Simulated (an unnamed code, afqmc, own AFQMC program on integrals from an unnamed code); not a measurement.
# The cost of calculations on RuH

RuH has 2 atoms, and is taken here as neutral and with spin multiplicity 8, which need not be its ground state. A run at the CCSDT(Q)/def2-TZVPP level (70 basis functions) took 9.5 s in the unnamed code, on one NVIDIA H100 GPU and 2 threads of an AMD EPYC 7R13 (Zen 3).

Neighbour distances: Ru–H 1.75 Å. Single points, run with the unnamed code. Settings: core potential.

| Method | Basis | Energy (hartree) | Correlation energy (hartree) | Wall time | Hardware | Notes |
| --- | --- | --- | --- | --- | --- | --- |
| PBE | def2-TZVPP (70 functions) | −95.19143 | – | 6.0 s | 1 thread, AMD EPYC 7R13 (Zen 3) | unrestricted |
| r²SCAN | def2-TZVPP (70 functions) | −95.23921 | – | 3.0 s | 1 thread, AMD EPYC 7R13 (Zen 3) | unrestricted |
| HF | def2-TZVPP (70 functions) | −94.54218 | – | 0.81 s | 1 thread, AMD EPYC 7R13 (Zen 3) | unrestricted |
| B3LYP | def2-TZVPP (70 functions) | −95.20775 | – | 1.9 s | 1 thread, AMD EPYC 7R13 (Zen 3) | unrestricted |
| HSE06 | def2-TZVPP (70 functions) | −95.17525 | – | 1.9 s | 1 thread, AMD EPYC 7R13 (Zen 3) | unrestricted |
| PBE0 | def2-TZVPP (70 functions) | −95.17649 | – | 1.7 s | 1 thread, AMD EPYC 7R13 (Zen 3) | unrestricted |
| B2PLYP | def2-TZVPP (70 functions) | −94.99111 | – | 2.4 s | 1 thread, AMD EPYC 7R13 (Zen 3) | 4 frozen orbitals; unrestricted |
| RPA@PBE | def2-TZVPP (70 functions) | −94.81423 | −0.28392 | 7.5 s | 1 thread, AMD EPYC 7R13 (Zen 3) | 4 frozen orbitals; unrestricted |
| MRCISD+Q(9,13) | def2-TZVPP (70 functions) | −94.70578 | – | 84 s | 1 × NVIDIA H100 + 2 threads, AMD EPYC 7R13 (Zen 3) | frozen core; restricted open-shell |
| CCSD(T) | def2-TZVPP (70 functions) | −94.70882 | −0.16664 | 7.5 s | 1 thread, AMD EPYC 7R13 (Zen 3) | 4 frozen orbitals; unrestricted |
| CCSD(T) | def2-QZVPP (118 functions) | −94.72390 | −0.17818 | 27 s | 1 thread, Arm Neoverse V1 | 4 frozen orbitals; unrestricted |
| CCSDT(Q) | def2-TZVPP (70 functions) | −94.70935 | −0.16717 | 9.5 s | 1 × NVIDIA H100 + 2 threads, AMD EPYC 7R13 (Zen 3) | 4 frozen orbitals; unrestricted |

No ratio to PBE/def2-TZVPP is drawn for the higher levels, because of different hardware or settings or searches for a lower state. CCSDT(Q)/def2-TZVPP lies 0.53 millihartree below CCSD(T)/def2-TZVPP.

The geometry is the same as above. Single point, computed with afqmc (an in-house AFQMC program). Settings: def2-TZVP (46 functions); unrestricted; 9 correlated electrons; integrals made beforehand. AFQMC/HF (phaseless, with the HF trial state; statistical error 1.18 millihartree) result: energy −94.67131 hartree.

The CCSDT(Q)/def2-TZVPP run was launched with `dft run in.yaml --threads 2 --pin off --events-out ev --progress --plain --max-ram 24576MiB --backend cuda --devices 0, --max-vram 18GiB`.

Each time is the wall time of a single run on a shared host, where other jobs can slow it. Other jobs may have used the GPU too. The unnamed code was a development build of December 2026, and later builds may differ in speed. Unless noted, its times include a search for a lower state from other starts. The results hold for the settings shown, and need not be converged.
